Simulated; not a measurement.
# Al2H2Cl at 6 levels of theory: results, times and hardware

Al2H2Cl has 5 atoms, and is taken here as neutral and with spin multiplicity 2. A run at the CCSD(T)/def2-TZVPP level (154 basis functions) needed 38 s, on 2 threads of an Arm Neoverse V2. Every run below took under a minute.

Neighbour distances: Al–Cl 2.12 Å, Al–Al 2.55 Å, Al–H 1.59 to 1.60 Å. Single points, computed with an electronic-structure code. Settings: def2-TZVPP (154 functions); unrestricted. Each one ran with 2 threads of an Arm Neoverse V2.
- PBE-D4: 2.6 s; energy −945.83779 hartree
- r²SCAN-D4: 6.5 s; energy −946.21413 hartree
- B3LYP-D4: 3.9 s; energy −946.36753 hartree
- PBE0-D4: 3.7 s; energy −945.92133 hartree
- ωB97M-V: 15 s; energy −946.23108 hartree
- CCSD(T) (15 frozen orbitals): 38 s; energy −944.93058 hartree, correlation energy −0.37360 hartree

No ratio to PBE-D4 is drawn for the higher levels, because of different settings or searches for a lower state.

The CCSD(T) run was launched with `dft run in.yaml --threads 2 --pin off --events-out ev --progress --plain --max-ram 4352MiB`.

Times are wall-clock times, each measured once on a shared host, where other jobs can slow it. The times of the program are those of a development build of December 2026. Unless noted, its times include a search for a lower state from other starts. The results hold for the settings shown, and need not be converged.
